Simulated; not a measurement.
# TeBr2: results and run times by method

TeBr2 has 3 atoms, and is taken here with a charge of −1 and with spin multiplicity 2. A run at the PBE0-D4/def2-TZVPD level (173 basis functions) took 15 s, on 4 threads of an Intel Xeon at 2.5 GHz, building on an earlier run.

Neighbour distances: Te–Br 2.49 Å. Single points, computed with an electronic-structure code. Settings: def2-TZVPD (173 functions); unrestricted; no search from other starts; core potential; started from an earlier run. Hardware for each run: 4 threads of an Intel Xeon at 2.5 GHz.
- PBE-D4: 5.5 s; energy −5415.66564 hartree
- r²SCAN-D4: 14 s; energy −5416.51189 hartree
- PBE0-D4: 15 s; energy −5415.85576 hartree

No ratio to PBE-D4 is drawn for r²SCAN-D4 or PBE0-D4, because of a start from an earlier run. The highest filled level lies above zero in at least one run, where the extra charge is then held only by the finite basis.

The PBE0-D4 run was launched with `dft run in.yaml --threads 4 --pin off --events-out ev --progress --plain --max-ram 3916MiB`.

Times are wall-clock times, each measured once on a host shared with other jobs, which makes it rough. The program was a development build of December 2026, and later builds may differ in speed. The results hold for the settings shown, and need not be converged.
